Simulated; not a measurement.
# What PBE and CCSD(T) cost for BNH2Se

BNH2Se has 5 atoms, and is taken here as neutral and with spin multiplicity 1. A run at the CCSD(T)/def2-TZVPP level (138 basis functions) took 13 s, on 2 threads of an Arm Neoverse V1.

Neighbour distances: B–Se 1.75 Å, B–N 1.37 Å, N–H 1.01 Å. Single points, computed with an electronic-structure code. Settings: def2-TZVPP (138 functions). Each run used 2 threads of an Arm Neoverse V1.

| Method | Energy (hartree) | Correlation energy (hartree) | HOMO–LUMO gap (eV) | Wall time | Notes |
| --- | --- | --- | --- | --- | --- |
| PBE-D4 | −2481.98327 | – | – | 2.1 s |  |
| r²SCAN-D4 | −2482.38973 | – | – | 3.3 s |  |
| B3LYP-D4 | −2482.49391 | – | – | 3.6 s |  |
| PBE0-D4 | −2482.06549 | – | 6.01 | 3.4 s |  |
| ωB97M-V | −2482.28065 | – | – | 8.5 s |  |
| CCSD(T) | −2480.83718 | −0.60242 | – | 13 s | 11 frozen orbitals |

At the same numerical settings on the same kind of machine, r²SCAN-D4 took about 1.6 times as long as PBE-D4, ωB97M-V about 4.0 times and CCSD(T) about 6.2 times.

The CCSD(T) run was launched with `dft run in.yaml --threads 2 --pin off --events-out ev --progress --plain --max-ram 4352MiB`.

Each time is the wall time of a single run on a host shared with other jobs, which makes it rough. The program was a development build of December 2026, and later builds may differ in speed. Unless noted, its times include a search for a lower state from other starts. Results belong to these settings; their convergence is not shown here.
